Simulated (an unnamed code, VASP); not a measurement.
# What PBE and HSE06 cost for Sr3BiN

The system is a crystal of composition Sr3BiN. A run at the HSE06 level (5 atoms, 4×4×4 k mesh) took 33 s in the unnamed code, on 4 threads of an Intel Xeon Platinum 8488C (Sapphire Rapids).

Cell: 5 atoms, space group Pm-3m, edges of 5.224 Å, angles of 90°, 28.52 Å³ per atom. Single points with forces and stress, computed with the unnamed code. Settings: no spin polarisation.

| Method | Basis | k mesh | Gap (eV) | Pressure (GPa) | Wall time | Hardware | Notes |
| --- | --- | --- | --- | --- | --- | --- | --- |
| PBE | PAW, 420 eV | 6×6×6 | 0.27 | 0.7 | 2.0 s | 4 threads, Intel Xeon Platinum 8488C (Sapphire Rapids) | also bands on a path |
| r²SCAN | PAW, 500 eV | 4×4×4 | 0.60 | 0.0 | 4.6 s | 2 threads, Arm Neoverse V1 |  |
| HF | PAW, 420 eV | 4×4×4 | 6.03 | 3.6 | 43 s | 4 threads, Intel Xeon Platinum 8488C (Sapphire Rapids) | also bands on a path |
| HSE06 | PAW, 420 eV | 4×4×4 | 0.95 | −0.2 | 33 s | 4 threads, Intel Xeon Platinum 8488C (Sapphire Rapids) | also bands on a path and fields on a grid |
| PBE0 | PAW, 420 eV | 4×4×4 | 1.56 | −0.2 | 33 s | 4 threads, Intel Xeon Platinum 8488C (Sapphire Rapids) | also bands on a path |

With matching settings and hardware, PBE0 took about 0.77 times as long as HF. A ratio under one can come from fewer iterations or a quieter host. No ratio to HF is drawn for HSE06, since the runs differ in settings.

The cell is the same as above. Single points, run with VASP 6.6.1. Settings: plane waves to 520 eV with PAW (Bi_d, N, Sr_sv); no spin polarisation.

| Method | k mesh | Gap (eV) | Pressure (GPa) | Notes |
| --- | --- | --- | --- | --- |
| r²SCAN | 4×4×4 | 0.57 | 0.2 |  |
| HF | 2×2×2 | 6.66 | 3.5 | also fields on a grid |
| HSE06 | 2×2×2 | 0.94 | 0.7 | also fields on a grid |

Starting cell: 5 atoms, space group Pm-3m, edges of 5.251 Å, angles of 90°, 28.95 Å³ per atom. Relaxations of cell and atoms, run with the unnamed code. Settings: a 4×4×4 k mesh; no spin polarisation. Each run used 4 threads of an Intel Xeon Platinum 8488C (Sapphire Rapids).

| Method | Basis | Relaxed volume (Å³/atom) | Gap (eV) | Wall time |
| --- | --- | --- | --- | --- |
| PBEsol | PAW, 420 eV | 27.68 | 0.20 | 2.8 s |
| r²SCAN | PAW, 500 eV | 28.52 | 0.60 | 5.7 s |

No cost ratio is given, since the runs differ in settings.

The HSE06 (unnamed code) run was launched with `dft run input.yaml --threads 4 --pin off --max-ram 5529MiB --backend cpu --events-out ev --progress --plain --runs-dir out`.

Each time is the wall time of a single run on a shared host, where other jobs can slow it. The unnamed code was a development build of December 2026, and later builds may differ in speed. Gaps are read on the k mesh, which can miss the band edges. Results belong to these settings; their convergence is not shown here.
